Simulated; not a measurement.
# What PBE and r²SCAN cost for ScOs2

The system is a crystal of composition ScOs2. A relaxation of cell and atoms at the r²SCAN level (12 atoms, 12×12×6 k mesh) needed 5.0 min, on 4 threads of an Arm Neoverse V1.

Starting cell: 12 atoms, space group P6_3/mmc, edges of 5.177, 5.177 and 8.597 Å, angles of 90°, 90° and 120°, 16.63 Å³ per atom. Relaxations of cell and atoms, computed with an electronic-structure code. Settings: a 12×12×6 k mesh; no spin polarisation.

| Method | Basis | Relaxed volume (Å³/atom) | Gap (eV) | Wall time | Hardware |
| --- | --- | --- | --- | --- | --- |
| PBE | PAW, 420 eV | 16.76 | none | 12 min | 1 thread, Arm Neoverse V1 |
| r²SCAN | PAW, 500 eV | 16.51 | none | 5.0 min | 4 threads, Arm Neoverse V1 |

No ratio is drawn from the two times, since the runs differ in hardware and settings.

The r²SCAN run was launched with `dft run input.yaml --threads 4 --pin off --max-ram 8192MiB --backend cpu --events-out ev --progress --plain --runs-dir out`.

Each time is the wall time of a single run on a host shared with other jobs, which makes it rough. The program was a development build of December 2026, and later builds may differ in speed. Results belong to these settings; their convergence is not shown here.
